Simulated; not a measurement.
# How long does PBE0 take for CH3FO2?

CH3FO2 (SMILES OC(O)F) has 7 atoms, and is taken here as neutral and with spin multiplicity 3, which need not be its ground state. A run at the PBE0/def2-TZVPD level (184 basis functions) needed 33 s, on 1 thread of an Intel Xeon at 2.5 GHz (Skylake/Cascade Lake). Every run below took under a minute.

Neighbour distances: C–F 1.39 Å, C–O 1.35 to 1.38 Å, O–H 0.97 Å, C–H 1.11 Å. Single point, run with an electronic-structure code. Settings: def2-TZVPD (184 functions); unrestricted. PBE0 took 33 s on 1 thread of an Intel Xeon at 2.5 GHz (Skylake/Cascade Lake). Result: energy −289.75205 hartree.

Another geometry was used too. Neighbour distances: C–F 1.36 Å, C–O 1.37 to 1.38 Å, O–H 0.96 to 0.97 Å, C–H 1.10 Å. Single point, run with an electronic-structure code. Settings: cc-pVTZ-DK (162 functions); unrestricted. PBE took 7.0 s on 2 threads of an Arm Neoverse V1. Result: energy −289.95527 hartree.

The PBE0/def2-TZVPD run was launched with `dft run input.yaml --threads 1 --pin off --max-ram 2610MiB --events-out events.jsonl --progress --plain --runs-dir runs`.

Times are wall-clock times, each measured once on a shared host, where other jobs can slow it. The program was a development build of December 2026, and later builds may differ in speed. Unless noted, its times include a search for a lower state from other starts. The results hold for the settings shown, and need not be converged.
